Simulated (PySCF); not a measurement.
How long does PBE0 take for CH7BN2O4?

CH7BN2O4 (SMILES NC(N)=O.OB(O)O) has 15 atoms, and is taken here as neutral and with spin multiplicity 1. An NMR calculation at the PBE0/pcSseg-1 level (171 basis functions) took 28 s in PySCF, on 1 thread of an Arm Neoverse V2. Every run below took under a minute.

Neighbour distances include: C–O 1.22 Å, B–O 1.36 to 1.37 Å, C–N 1.35 to 1.36 Å, O–H 0.96 to 0.97 Å. No bond of normal length joins BH3O3 and CH4N2O, which come within 1.91 Å. NMR calculation with field gradients, run with PySCF 2.14.0 (with in-house routines). Settings: pcSseg-1 (171 functions); density fitting. PBE0 took 28 s on 1 thread of an Arm Neoverse V2. Result: mean C shielding 23.9 ppm, mean H shielding 27.32 ppm, HOMO–LUMO gap 8.89 eV.

The geometry is the same as above. TDDFT calculation with polarisability, run with PySCF 2.14.0 (with in-house routines). Settings: 6-31++G** (186 functions); density fitting. B97-D (3 singlets and 4 triplets; Tamm–Dancoff) took 41 s on 1 thread of an Arm Neoverse V2. Result: lowest singlet excitation 5.66 eV, HOMO–LUMO gap 5.65 eV.

Times are wall-clock times, each measured once on a host shared with other jobs, which makes it rough. The results hold for the settings shown, and need not be converged.
